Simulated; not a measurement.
# Si31Se at 3 levels of theory: results, times and hardware

The system is a supercell of composition Si31Se with a charge of +2 per cell. A run at the HSE06 level (32 atoms, 1×1×1 shifted k mesh) took 6.5 s, on one NVIDIA H100 GPU and 2 threads of an AMD EPYC 7R13 (Zen 3), building on an earlier run. Every run below took under five minutes.

Cell: 32 atoms, edges of 9.474 Å, angles of 109.5°, 20.46 Å³ per atom. Single points with forces, run with an electronic-structure code. Settings: a 1×1×1 shifted k mesh; no spin polarisation. Each run used one NVIDIA H100 GPU and 2 threads of an AMD EPYC 7R13 (Zen 3).

| Method | Basis | Gap (eV) | Largest force (eV/Å) | Wall time | Notes |
| --- | --- | --- | --- | --- | --- |
| PBE | PAW (an earlier set), 550 eV | 1.08 | 0.031 | 2.3 s |  |
| r²SCAN | PAW (an earlier set), 500 eV | 1.32 | 0.023 | 2.0 s |  |
| HSE06 | PAW (an earlier set), 420 eV | – | 0.056 | 6.5 s | started from an earlier run; also populations and analysis of states |

No ratio to PBE is drawn for r²SCAN or HSE06, since the runs differ in settings. At one k point in this cell, the results of HSE06 may be off.

Another structure of this composition, at the start: 32 atoms, edges of 9.429 Å, angles of 109.5°, 20.16 Å³ per atom. Relaxation of the atoms, computed with an electronic-structure code. Further output: fields on a grid. Settings: plane waves to 500 eV with PAW; a 2×2×2 shifted k mesh; no spin polarisation. r²SCAN took 2.8 min on 8 threads of an AMD EPYC (Zen 3). Result: gap 1.36 eV.

The r²SCAN (relaxation) run was launched with `dft run input.yaml --threads 8 --pin off --max-ram 20480MiB --backend cpu --events-out ev --progress --plain --runs-dir out`.

Each time is the wall time of a single run on a shared host, where other jobs can slow it. Other jobs may have used the GPU too. The program was a development build of December 2026, and later builds may differ in speed. Gaps lie between the cell's highest filled and lowest empty level on the k mesh. The 1×1×1 mesh is coarse, and a denser one would cost more. Results belong to these settings; their convergence is not shown here.
